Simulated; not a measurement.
The cost of calculations on Cu14P

The system is a supercell of composition Cu14P. A run at the r²SCAN level (15 atoms, 4×4×4 k mesh) took 22 s, on 8 threads of an Intel Xeon 6975P-C (Granite Rapids). Every run below took under a minute.

Cell: 15 atoms, edges of 6.288 Å, angles of 109.5°, 12.76 Å³ per atom. Single points with forces, run with an electronic-structure code. Settings: a 4×4×4 k mesh; no spin polarisation. Hardware for each run: 8 threads of an Intel Xeon 6975P-C (Granite Rapids).

Method  Basis                         Gap (eV)  Largest force (eV/Å)  Wall time
LDA     PAW (an earlier set), 420 eV  none      0.113                 14 s
PBEsol  PAW (an earlier set), 420 eV  none      0.076                 12 s
r²SCAN  PAW (an earlier set), 500 eV  none      0.065                 22 s

No ratio to LDA is drawn for r²SCAN, since the runs differ in settings.

The r²SCAN run was launched with:
    dft run input.yaml --threads 8 --pin off --max-ram 18841MiB --backend cpu --events-out ev --progress --plain --runs-dir out

Each time is the wall time of a single run on a shared host, where other jobs can slow it. The program was a development build of December 2026, and later builds may differ in speed. The results hold for the settings shown, and need not be converged.
